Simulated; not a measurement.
What r²SCAN and CCSD(T) cost for C3H7NO3Si

C3H7NO3Si (SMILES O=COCC(=O)N[SiH3]) has 15 atoms, and is taken here as neutral and with spin multiplicity 1. A run at the CCSD(T)/def2-SVP level (151 basis functions) took 53 s, on 4 threads of an Arm Neoverse V1. Every run below took under a minute.

Neighbour distances include: Si–N 1.77 Å, C–O 1.20 to 1.43 Å, C–N 1.36 Å, C–C 1.53 Å. Single points, computed with an electronic-structure code. Hardware for each run: 4 threads of an Arm Neoverse V1.

Method   Basis                       Energy (hartree)  Correlation energy (hartree)  Wall time  Notes
MP2      def2-TZVPP (357 functions)  −687.36753        −1.49934                      12 s       12 frozen orbitals
CCSD(T)  def2-SVP (151 functions)    −686.58735        −1.29227                      53 s       12 frozen orbitals

No cost ratio is given, since the runs differ in settings.

Another geometry was used too. Neighbour distances include: Si–N 1.76 Å, C–O 1.19 to 1.43 Å, C–N 1.34 Å, C–C 1.53 Å. Single point, run with an electronic-structure code. Settings: def2-SVP (151 functions); no search from other starts. r²SCAN-D4 took 2.2 s on 4 threads of an Arm Neoverse V1. Result: energy −687.85720 hartree.

The CCSD(T)/def2-SVP run was launched with:
    dft run input.yaml --threads 4 --pin off --max-ram 7830MiB --events-out events.jsonl --progress --plain --runs-dir runs

Times are wall-clock times, each measured once on a host shared with other jobs, which makes it rough. The program was a development build of December 2026, and later builds may differ in speed. Unless noted, its times include a search for a lower state from other starts. The results hold for the settings shown, and need not be converged.
